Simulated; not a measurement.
# How long does r²SCAN take for CH2FNTe?

CH2FNTe (SMILES FCN=[Te]) has 6 atoms, and is taken here as neutral and with spin multiplicity 1. A run at the r²SCAN-D4/def2-SVP level (78 basis functions) took 2.7 s, on 1 thread of an Arm Neoverse V1. Every run below took under ten seconds.

Neighbour distances: N–Te 1.89 Å, C–F 1.39 Å, C–N 1.39 Å, C–H 1.10 Å. Single points, run with an electronic-structure code. Hardware for each run: 1 thread of an Arm Neoverse V1.
- r²SCAN-D4 (def2-SVP, 78 functions; no search from other starts; core potential): 2.7 s; energy −461.69478 hartree
- HF (STO-3G, 44 functions): 0.50 s; energy −6737.37418 hartree

No cost ratio is given, since the runs differ in settings.

The r²SCAN-D4/def2-SVP run was launched with `dft run input.yaml --threads 1 --pin off --max-ram 2610MiB --events-out events.jsonl --progress --plain --runs-dir runs`.

Each time is the wall time of a single run on a shared host, where other jobs can slow it. The program was a development build of December 2026, and later builds may differ in speed. Unless noted, its times include a search for a lower state from other starts. Results belong to these settings; their convergence is not shown here.
